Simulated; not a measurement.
# Al2H3OCl: results and run times by method

Al2H3OCl (SMILES [AlH2][O][AlH][Cl]) has 7 atoms, and is taken here as neutral and with spin multiplicity 1. A run at the CCSD(T)/def2-TZVPP level (199 basis functions) took 36 s, on 2 threads of an Arm Neoverse V2.

Neighbour distances: Al–Cl 2.09 Å, Al–O 1.67 to 1.69 Å, Al–H 1.57 to 1.58 Å. Single points, run with an electronic-structure code. Settings: def2-TZVPP (199 functions). Hardware for each run: 2 threads of an Arm Neoverse V2.

| Method | Energy (hartree) | Correlation energy (hartree) | HOMO–LUMO gap (eV) | Wall time | Notes |
| --- | --- | --- | --- | --- | --- |
| PBE-D4 | −1021.76944 | – | – | 1.8 s |  |
| r²SCAN-D4 | −1022.19972 | – | – | 4.0 s |  |
| B3LYP-D4 | −1022.39476 | – | – | 2.3 s |  |
| PBE0-D4 | −1021.85570 | – | 7.23 | 2.7 s |  |
| ωB97M-V | −1022.24097 | – | – | 8.5 s |  |
| CCSD(T) | −1020.83258 | −0.63626 | – | 36 s | 16 frozen orbitals |

With matching settings and hardware, r²SCAN-D4 took about 2.2 times as long as PBE-D4, ωB97M-V about 4.7 times and CCSD(T) about 20 times.

The CCSD(T) run was launched with `dft run in.yaml --threads 2 --pin off --events-out ev --progress --plain --max-ram 4352MiB`.

Each time is the wall time of a single run on a host shared with other jobs, which makes it rough. The times of the program are those of a development build of December 2026. Unless noted, its times include a search for a lower state from other starts. The results hold for the settings shown, and need not be converged.
